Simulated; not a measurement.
How long does HSE06 take for B64CN63H?

The system is a supercell of composition B64CN63H. A run at the HSE06 level (129 atoms, 1×1×1 shifted k mesh) finished in 60 s, on one NVIDIA H100 GPU and 4 threads of an AMD EPYC 7R13 (Zen 3), building on an earlier run. Every run below took under five minutes.

Cell: 129 atoms, edges of 9.953, 9.953 and 12.991 Å, angles of 90°, 90° and 120°, 8.64 Å³ per atom. Single points with forces, computed with an electronic-structure code. Settings: no spin polarisation. Each one ran with one NVIDIA H100 GPU and 4 threads of an AMD EPYC 7R13 (Zen 3).

Method  Basis                         k mesh         Gap (eV)  Largest force (eV/Å)  Wall time  Notes
PBE     PAW (an earlier set), 420 eV  2×2×2 shifted  4.28      0.053                 12 s       started from an earlier run; also populations and analysis of states
r²SCAN  PAW (an earlier set), 500 eV  1×1×1 shifted  4.91      0.271                 27 s
HSE06   PAW (an earlier set), 420 eV  1×1×1 shifted  5.67      0.288                 60 s       started from an earlier run; also populations and analysis of states

No ratio to PBE is drawn for r²SCAN or HSE06, since the runs differ in settings. A busy host probably lengthened the run of r²SCAN.

Times are wall-clock times, each measured once on a shared host, where other jobs can slow it. Other jobs may have used the GPU too. The program was a development build of December 2026, and later builds may differ in speed. Gaps lie between the cell's highest filled and lowest empty level on the k mesh. The 1×1×1 mesh is coarse, and a denser one would cost more. The results hold for the settings shown, and need not be converged.
